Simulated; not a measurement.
# Timings for C8H18O6: PBE, PBE0 and more

C8H18O6 (SMILES CCOCOCOCOCOCOC) has 32 atoms, and is taken here as neutral and with spin multiplicity 3, which need not be its ground state. A run at the PBE0-D4/def2-TZVP level (542 basis functions) finished in 4.0 min, on 4 threads of an AMD EPYC 7R43 (Zen 3). Every run below took under five minutes.

Neighbour distances: C–O 1.39 to 1.43 Å, C–C 1.52 Å, C–H 1.11 to 1.12 Å. Single points, computed with an electronic-structure code. Settings: unrestricted; no search from other starts. Hardware for each run: 4 threads of an AMD EPYC 7R43 (Zen 3).
- PBE-D4 (def2-TZVP, 542 functions; started from an earlier run): 49 s; energy −766.15344 hartree
- revPBE-D3(BJ)-ATM (def2-mTZVP, 350 functions; also forces): 33 s; energy −766.78911 hartree, dipole 2.59 D
- PBE0-D4 (def2-TZVP, 542 functions): 4.0 min; energy −766.15105 hartree

No ratio to PBE-D4/def2-TZVP is drawn for PBE0-D4/def2-TZVP, since the runs differ in settings.

The PBE0-D4/def2-TZVP run was launched with `dft run in.yaml --threads 4 --pin off --events-out ev --progress --plain --max-ram 9574MiB`.

Times are wall-clock times, each measured once on a shared host, where other jobs can slow it. The times of the program are those of a development build of December 2026. The results hold for the settings shown, and need not be converged.
